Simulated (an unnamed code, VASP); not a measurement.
The cost of calculations on B24N25

The system is a slab of composition B24N25. A run at the HSE06 level (49 atoms, 1×1×1 k mesh) needed 39 min in VASP, with 4 MPI ranks on an Intel Xeon Platinum 8488C (Sapphire Rapids).

Cell: 49 atoms, edges of 12.518, 12.518 and 15.000 Å, angles of 90°, 90° and 120°. Single points with forces, stress and populations, run with VASP 6.6.1. Settings: plane waves to 520 eV with PAW (B, N); a 1×1×1 k mesh; spin-polarised.

Method  Gap (eV)  Largest force (eV/Å)  Net moment (μB)  Wall time  Hardware                                                  Notes
PBEsol  –         0.044                 1.03             2.3 min    1 × NVIDIA H100 + 1 MPI rank, AMD EPYC 7R13 (Zen 3)
HSE06   2.23      0.671                 1.00             39 min     4 MPI ranks, Intel Xeon Platinum 8488C (Sapphire Rapids)  PRECFOCK = Fast

No cost ratio is given, since the runs differ in hardware and settings. The time of HSE06 includes a first step with PBE, which took 8.0 min. A busy host probably lengthened the run of HSE06.

The cell is the same as above. Single point with forces, populations and analysis of states, computed with the unnamed code. Settings: plane waves to 420 eV with PAW; a 1×1×1 k mesh; spin-polarised. HSE06 result: gap 2.21 eV, largest force 0.667 eV/Å, net moment 1.00 μB.

The forces show that the atoms are well away from equilibrium. A busy host probably lengthened the run of HSE06.

Each step of the HSE06 (VASP) run was launched with:
    mpirun -np 4 vasp_gam > vasp.out

Times are wall-clock times, each measured once on a host shared with other jobs, which makes it rough. Other jobs may have used the GPU too. Gaps lie between the cell's highest filled and lowest empty level on the k mesh. Some runs may not have reached the lowest state. Results belong to these settings; their convergence is not shown here.
